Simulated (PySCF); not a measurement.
# How long does PBE0 take for C8H11P?

C8H11P (SMILES CCc1cpccc1C) has 20 atoms, and is taken here as neutral and with spin multiplicity 1. An NMR calculation at the PBE0/pcSseg-1 level (215 basis functions) needed 26 s in PySCF, on 1 thread of an AMD EPYC 9R45 (Zen 5). Every run below took under a minute.

Neighbour distances: C–P 1.73 Å, C–C 1.39 to 1.53 Å, C–H 1.10 Å. NMR calculations, computed with PySCF 2.14.0 (with in-house routines). Settings: pcSseg-1 (215 functions); density fitting. Hardware for each run: 1 thread of an AMD EPYC 9R45 (Zen 5).

| Method | Mean C shielding (ppm) | Mean H shielding (ppm) | HOMO–LUMO gap (eV) | Wall time | Notes |
| --- | --- | --- | --- | --- | --- |
| CAM-B3LYP | 74.4 | 27.59 | 7.64 | 42 s |  |
| PBE0 | 78.6 | 27.37 | 5.48 | 26 s | continuum solvent, dichloromethane |

No cost ratio is given, since the runs differ in settings.

Times are wall-clock times, each measured once on a shared host, where other jobs can slow it. The results hold for the settings shown, and need not be converged.
